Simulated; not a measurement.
# AlAs: results and run times by method

AlAs has 2 atoms, and is taken here as neutral and with spin multiplicity 1. A run at the full CI/6-31G level (42 basis functions) finished in 2.9 min, on 1 thread of an Arm Neoverse N1.

Neighbour distances: Al–As 1.74 Å. The geometry need not be a minimum. Single points, run with an electronic-structure code. Each run used 1 thread of an Arm Neoverse N1.

| Method | Basis | Energy (hartree) | Correlation energy (hartree) | HOMO–LUMO gap (eV) | Dipole (D) | Wall time | Notes |
| --- | --- | --- | --- | --- | --- | --- | --- |
| PBE | 6-31G (42 functions) | −2477.24518 | – | – | – | 3.7 s | unrestricted |
| r²SCAN | 6-31G (42 functions) | −2477.66509 | – | – | 2.82 | 12 s | unrestricted; also forces |
| HF | aug-cc-pVDZ (63 functions) | −2475.87585 | – | 7.19 | 3.77 | 2.2 s | also forces |
| B3LYP | 6-31G (42 functions) | −2477.77544 | – | – | – | 3.3 s | unrestricted |
| PBE0 | 6-31G (42 functions) | −2477.32911 | – | – | – | 1.5 s |  |
| ωB97M-V | 6-31G (42 functions) | −2477.57234 | – | – | 3.11 | 20 s | unrestricted; also forces |
| B2PLYP | 6-31G (42 functions) | −2477.16056 | – | – | – | 16 s | 19 frozen orbitals; unrestricted |
| MP2 | STO-3G (27 functions) | −2448.17888 | −0.09379 | – | – | 0.51 s | no frozen orbitals |
| RPA@PBE | 6-31G (42 functions) | −2475.67713 | −0.17516 | – | – | 7.5 s | 19 frozen orbitals; unrestricted |
| MRCISD+Q(2,2) | 6-31G (42 functions) | −2475.64049 | – | – | – | 2.6 s | frozen core |
| SC-NEVPT2(2,2) | 6-31G (42 functions) | −2475.62475 | – | – | – | 2.4 s | frozen core |
| CCSD(T) | 6-31G (42 functions) | −2475.64099 | −0.12403 | – | – | 2.3 s | 19 frozen orbitals; also forces |
| BCCD(T) | 6-31G (42 functions) | −2475.64101 | −0.12405 | – | – | 1.6 s | 19 frozen orbitals |
| CCSDT(Q) | 6-31G (42 functions) | −2475.64242 | −0.12545 | – | – | 3.1 s | 19 frozen orbitals |
| CCSDTQ | 6-31G (42 functions) | −2475.64232 | −0.12535 | – | – | 20 s | 19 frozen orbitals |
| full CI | 6-31G (42 functions) | −2475.64240 | – | – | – | 2.9 min | 19 frozen orbitals |

With matching settings and hardware, BCCD(T)/6-31G took about 1.1 times as long as PBE0/6-31G, CCSDTQ/6-31G about 14 times and full CI/6-31G about 120 times. No ratio to PBE0/6-31G is drawn for some of the others, since the runs differ in settings. CCSDTQ/6-31G lies 1.33 millihartree below CCSD(T)/6-31G.

The full CI/6-31G run was launched with `dft run in.yaml --threads 1 --pin off --events-out ev --progress --plain --max-ram 2393MiB`.

Times are wall-clock times, each measured once on a host shared with other jobs, which makes it rough. The times of the program are those of a development build of December 2026. Unless noted, its times include a search for a lower state from other starts. Results belong to these settings; their convergence is not shown here.
